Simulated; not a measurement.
# The cost of calculations on CdN2H4

CdN2H4 has 7 atoms, and is taken here with a charge of +1 and with spin multiplicity 2. A run at the PBE0-D4/def2-TZVP level (126 basis functions) needed 6.0 s, on 4 threads of an Arm Neoverse V1. Every run below took under ten seconds.

Neighbour distances: Cd–N 2.01 Å, N–H 1.02 Å. Single points, run with an electronic-structure code. Settings: def2-TZVP (126 functions); unrestricted; core potential. Hardware for each run: 4 threads of an Arm Neoverse V1.

| Method | Energy (hartree) | Wall time | Notes |
| --- | --- | --- | --- |
| PBE-D4 | −279.27901 | 1.6 s | no search from other starts; started from an earlier run |
| r²SCAN-D4 | −279.39974 | 3.5 s | no search from other starts; started from an earlier run |
| PBE0-D4 | −279.26100 | 6.0 s |  |

No ratio to PBE-D4 is drawn for r²SCAN-D4 or PBE0-D4, because of different settings or a start from an earlier run.

The PBE0-D4 run was launched with `dft run in.yaml --threads 4 --pin off --events-out ev --progress --plain --max-ram 3916MiB`.

Each time is the wall time of a single run on a host shared with other jobs, which makes it rough. The program was a development build of December 2026, and later builds may differ in speed. Unless noted, its times include a search for a lower state from other starts. The results hold for the settings shown, and need not be converged.
